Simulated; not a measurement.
How long does CCSD(T) take for C6H4Cl3F3Ti?

C6H4Cl3F3Ti has 17 atoms, and is taken here as neutral and with spin multiplicity 1. A run at the CCSD(T)/def2-SVP level (231 basis functions) took 7.5 s, on one NVIDIA H100 GPU and 2 threads of an AMD EPYC 7R13 (Zen 3), building on an earlier run.

Neighbour distances include: Ti–Cl 2.21 Å, Ti–C 2.37 to 2.39 Å, C–F 1.35 to 1.36 Å, C–C 1.42 to 1.50 Å. Single points, run with an electronic-structure code.

Method       Basis                       Energy (hartree)  Correlation energy (hartree)  HOMO–LUMO gap (eV)  Dipole (D)  Wall time  Hardware                                            Notes
PBE-D4       def2-TZVP (459 functions)   −2759.83375       –                             2.94                –           2.5 s      1 × NVIDIA H100 + 2 threads, AMD EPYC 7R13 (Zen 3)  no search from other starts; density fitting; started from an earlier run
r²SCAN-D4    def2-TZVP (459 functions)   −2760.80577       –                             3.21                4.06        3.3 s      1 × NVIDIA H100 + 2 threads, AMD EPYC 7R13 (Zen 3)  no search from other starts; density fitting; started from an earlier run; also forces
HF           STO-3G (94 functions)       −2724.80071       –                             13.78               –           1.9 s      2 threads, AMD EPYC 7R13 (Zen 3)                    no search from other starts
PBE0-D3(BJ)  pcseg-2 (484 functions)     −2759.98681       –                             –                   –           2.5 s      1 × NVIDIA H100 + 2 threads, AMD EPYC 7R13 (Zen 3)  no search from other starts; density fitting
ωB97M-V      cc-pVTZ-DK (496 functions)  −2769.80249       –                             –                   –           17 s       1 × NVIDIA H100 + 2 threads, AMD EPYC 7R13 (Zen 3)  density fitting
MP2          def2-TZVP (459 functions)   −2757.88511       −2.67524                      –                   –           4.0 s      1 × NVIDIA H100 + 2 threads, AMD EPYC 7R13 (Zen 3)  29 frozen orbitals; no search from other starts; started from an earlier run
RPA@PBE      def2-TZVP (459 functions)   −2759.09970       −4.08954                      –                   –           6.5 s      1 × NVIDIA H100 + 2 threads, AMD EPYC 7R13 (Zen 3)  29 frozen orbitals; no search from other starts; started from an earlier run
CCSD(T)      def2-SVP (231 functions)    −2756.20677       −2.21252                      –                   –           7.5 s      1 × NVIDIA H100 + 2 threads, AMD EPYC 7R13 (Zen 3)  29 frozen orbitals; no search from other starts; started from an earlier run

No ratio to PBE-D4/def2-TZVP is drawn for the higher levels, since the runs differ in settings.

The CCSD(T)/def2-SVP run was launched with:
    dft run in.yaml --threads 2 --pin off --events-out ev --progress --plain --max-ram 22528MiB --backend cuda --devices 0, --max-vram 18GiB

Times are wall-clock times, each measured once on a host shared with other jobs, which makes it rough. Other jobs may have used the GPU too. The times of the program are those of a development build of December 2026. Unless noted, its times include a search for a lower state from other starts. The results hold for the settings shown, and need not be converged.
